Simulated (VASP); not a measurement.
# Na2Pd2Se3: results and run times by method

The system is a crystal of composition Na2Pd2Se3. A run at the r²SCAN level (7 atoms, 6×6×6 k mesh) finished in 8.2 min in VASP, with 1 MPI rank on an Intel Xeon. Every run below took under ten minutes.

Cell: 7 atoms, space group P4/mmm, edges of 5.287, 5.287 and 5.697 Å, angles of 90°, 22.75 Å³ per atom. Single points with forces and stress, computed with VASP 6.6.1. Settings: a 6×6×6 k mesh; no spin polarisation.
- PBE (plane waves to 520 eV with PAW (Na_pv, Pd, Se)): 2.4 min with 1 MPI rank on an AMD EPYC (Zen 5); no gap, pressure 0.0 GPa
- r²SCAN (plane waves to 550 eV with PAW (Na_pv, Pd, Se); also fields on a grid): 8.2 min with 1 MPI rank on an Intel Xeon; no gap, pressure −1.4 GPa

No ratio is drawn from the two times, since the runs differ in hardware and settings. The time of r²SCAN includes a first step with PBE, which took 2.3 min.

Each step of the r²SCAN run was launched with `mpirun -np 1 vasp_std > vasp.out`.

Each time is the wall time of a single run on a host shared with other jobs, which makes it rough. The results hold for the settings shown, and need not be converged.
